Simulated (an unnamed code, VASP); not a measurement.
LiSbBr6: results and run times by method

The system is a crystal of composition LiSbBr6. A relaxation of cell and atoms at the r²SCAN+rVV10 level (8 atoms, 4×4×4 k mesh) finished in 26 s in the unnamed code, on 4 threads of an Arm Neoverse V2.

Starting cell: 8 atoms, space group Fm-3m, edges of 7.494 Å, angles of 60°, 37.20 Å³ per atom. Relaxation of cell and atoms, run with the unnamed code. Further output: fields on a grid. Settings: plane waves to 500 eV with PAW; a 4×4×4 k mesh; no spin polarisation. r²SCAN+rVV10 took 26 s on 4 threads of an Arm Neoverse V2. Result: relaxed volume 37.31 Å³/atom, no gap.

The cell is the same as at the start above. Single point with forces and stress, computed with VASP 6.6.1. Settings: plane waves to 750 eV with PAW (Br, Li_sv, Sb); a 4×4×4 k mesh; no spin polarisation; PBEsol. Result: no gap, pressure 0.0 GPa.

The r²SCAN+rVV10 run was launched with:
    dft run input.yaml --threads 4 --pin off --max-ram 4608MiB --backend cpu --events-out ev --progress --plain --runs-dir out

Times are wall-clock times, each measured once on a shared host, where other jobs can slow it. The times of the unnamed code are those of a development build of December 2026. Results belong to these settings; their convergence is not shown here.
